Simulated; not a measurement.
Timings for Sn5H7: PBE, PBE0 and more

Sn5H7 has 12 atoms, and is taken here with a charge of +1 and with spin multiplicity 3, which need not be its ground state. A run at the PBE0-D4/def2-TZVP level (292 basis functions) took 34 s, on 4 threads of an Arm Neoverse V2. Every run below took under a minute.

Neighbour distances: Sn–Sn 2.77 to 3.22 Å, Sn–H 1.72 to 2.02 Å. Single points, run with an electronic-structure code. Settings: def2-TZVP (292 functions); unrestricted; no search from other starts; core potential. Hardware for each run: 4 threads of an Arm Neoverse V2.

Method     Energy (hartree)  Wall time  Notes
PBE-D4     −1075.46264       12 s       started from an earlier run
r²SCAN-D4  −1075.86799       30 s       started from an earlier run
PBE0-D4    −1075.50264       34 s

No ratio to PBE-D4 is drawn for r²SCAN-D4 or PBE0-D4, because of different settings or a start from an earlier run.

The PBE0-D4 run was launched with:
    dft run in.yaml --threads 4 --pin off --events-out ev --progress --plain --max-ram 4787MiB

Each time is the wall time of a single run on a host shared with other jobs, which makes it rough. The program was a development build of December 2026, and later builds may differ in speed. Results belong to these settings; their convergence is not shown here.
